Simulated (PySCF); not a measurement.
# What RPA@PBE and G₀W₀@PBE0 cost for MgSiH4SO

The system is MgSiH4SO in a periodic box. A run at the G₀W₀@PBE0 level (8 atoms, 1×1×1 k mesh) needed 2.1 min in PySCF, on 2 threads of an Intel Xeon at 2.5 GHz (Skylake/Cascade Lake), building on an earlier run. Every run below took under five minutes.

Cell: 8 atoms, edges of 12.000, 16.000 and 13.000 Å, angles of 90°. Single points, computed with PySCF 2.14.0. Settings: Gaussian basis pob-tzvp-rev2 (all-electron); a 1×1×1 k mesh; no spin polarisation; integrals read from an earlier run. Hardware for each run: 2 threads of an Intel Xeon at 2.5 GHz (Skylake/Cascade Lake).
- RPA@PBE (12 frozen bands; time includes a second solve with a finite-size correction): 2.3 min; correlation energy −2.554 eV/atom
- G₀W₀@PBE0 (12 frozen bands): 2.1 min; gap 11.45 eV

No cost ratio is given, because of a start from an earlier run. The 11.45 eV of G₀W₀@PBE0 is a quasiparticle gap; its starting point has 7.59 eV.

The G₀W₀@PBE0 run was launched with `OMP_NUM_THREADS=2 python -u run.py > log`.

Each time is the wall time of a single run on a shared host, where other jobs can slow it. Gaps lie between the cell's highest filled and lowest empty level on the k mesh. Results belong to these settings; their convergence is not shown here.
